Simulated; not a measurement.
# Al4B3P at 2 levels of theory: results, times and hardware

The system is a crystal of composition Al4B3P. A run at the r²SCAN level (8 atoms, 12×12×4 k mesh) took 24 s, on 1 thread of an Arm Neoverse V1. Every run below took under a minute.

Cell: 8 atoms, space group P-3m1, edges of 3.509, 3.509 and 9.609 Å, angles of 90°, 90° and 120°, 12.81 Å³ per atom. Single points with forces and stress, run with an electronic-structure code. Settings: no spin polarisation. Each one ran with 1 thread of an Arm Neoverse V1.
- PBE (plane waves to 420 eV with PAW; 6×6×2 mesh): 2.3 s; no gap, pressure 0.0 GPa, largest force 0.076 eV/Å
- r²SCAN (plane waves to 500 eV with PAW; 12×12×4 mesh): 24 s; no gap, pressure −1.5 GPa, largest force 0.044 eV/Å

No ratio is drawn from the two times, since the runs differ in settings.

The r²SCAN run was launched with `dft run input.yaml --threads 1 --pin off --max-ram 2560MiB --backend cpu --events-out ev --progress --plain --runs-dir out`.

Times are wall-clock times, each measured once on a shared host, where other jobs can slow it. The program was a development build of December 2026, and later builds may differ in speed. The results hold for the settings shown, and need not be converged.
